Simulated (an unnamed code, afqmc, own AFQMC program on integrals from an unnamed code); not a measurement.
# BH3S: results and run times by method

BH3S has 5 atoms, and is taken here as neutral and with spin multiplicity 3, which need not be its ground state. A run at the AFQMC/CISD/cc-pVTZ level (106 basis functions) finished in afqmc, on one NVIDIA H100 GPU and 2 threads of an AMD EPYC 7R13 (Zen 3), building on an earlier run.

Neighbour distances: B–H 1.19 Å. No bond of normal length joins BH3 and S, which come within 2.06 Å. The geometry need not be a minimum. Single points, run with the unnamed code.

| Method | Basis | Energy (hartree) | Correlation energy (hartree) | Wall time | Hardware | Notes |
| --- | --- | --- | --- | --- | --- | --- |
| LDA | cc-pVDZ (47 functions) | −422.97652 | – | 2.6 s | 1 thread, Arm Neoverse V1 | unrestricted |
| PBE | cc-pVDZ (47 functions) | −424.47112 | – | 6.0 s | 1 thread, Arm Neoverse V1 | unrestricted |
| r²SCAN | cc-pVDZ (47 functions) | −424.65023 | – | 16 s | 1 thread, Arm Neoverse V1 | unrestricted |
| HF | cc-pVDZ (47 functions) | −423.87276 | – | 1.0 s | 1 thread, Arm Neoverse V1 | unrestricted |
| B3LYP | cc-pVDZ (47 functions) | −424.73120 | – | 3.2 s | 1 thread, Arm Neoverse V1 | unrestricted |
| PBE0 | cc-pVDZ (47 functions) | −424.52038 | – | 3.2 s | 1 thread, Arm Neoverse V1 | unrestricted |
| ωB97M-V | cc-pVDZ (47 functions) | −424.64856 | – | 17 s | 1 thread, Arm Neoverse V1 | unrestricted |
| B2PLYP | cc-pVDZ (47 functions) | −424.52986 | – | 4.1 s | 1 thread, Arm Neoverse V1 | 6 frozen orbitals; unrestricted |
| MP2 | cc-pVDZ (47 functions) | −424.05398 | −0.18122 | 0.15 s | 1 thread, Arm Neoverse V1 | 6 frozen orbitals; unrestricted; no search from other starts; density fitting |
| RPA@PBE | cc-pVDZ (47 functions) | −424.22966 | −0.37610 | 11 s | 1 thread, Arm Neoverse V1 | 6 frozen orbitals; unrestricted |
| FIC-NEVPT4(SD)(12,7) | 6-31G (28 functions) | −423.92687 | – | 1.1 s | 1 thread, Arm Neoverse V1 | frozen core; restricted open-shell |
| CCSD(T) | cc-pVDZ (47 functions) | −424.09987 | −0.22711 | 6.5 s | 1 thread, Arm Neoverse V1 | 6 frozen orbitals; unrestricted |
| CCSD(T) | def2-QZVPP (217 functions) | −424.20821 | −0.30716 | 28 s | 1 × NVIDIA H100 + 1 thread, AMD EPYC 7R13 (Zen 3) | 6 frozen orbitals; unrestricted |
| CCSDT(Q) | cc-pVDZ (47 functions) | −424.10076 | −0.22800 | 50 s | 1 thread, Arm Neoverse V1 | 6 frozen orbitals; unrestricted |

No ratio to PBE/cc-pVDZ is drawn for the higher levels, because of different hardware or settings or searches for a lower state. CCSDT(Q)/cc-pVDZ lies 0.89 millihartree below CCSD(T)/cc-pVDZ.

The geometry is the same as above. Single point, run with afqmc (an in-house AFQMC program). Settings: cc-pVTZ (106 functions); unrestricted; 12 correlated electrons; integrals made beforehand. AFQMC/CISD (phaseless, with the CISD trial state; statistical error 0.20 millihartree) result: energy −424.18544 hartree.

The AFQMC/CISD/cc-pVTZ run was launched with `afqmc ham --method phaseless --trial cisd --walkers 1000 --populations 20 --least-time 60 --time-step 0.005 --steps-per-block 50 --equilibration-blocks 28 --max-blocks 4000 --target-error 0.00021 --factor-cut 1e-05 --start spin_pure --seed 7782 --release-times 0.24,0.51,0.99,1.62,2.4 --release-step 0.03 --release-every 3 --taylor-order 6`.

Each time is the wall time of a single run on a shared host, where other jobs can slow it. Other jobs may have used the GPU too. The times of the unnamed code are those of a development build of December 2026. Unless noted, its times include a search for a lower state from other starts. The results hold for the settings shown, and need not be converged.
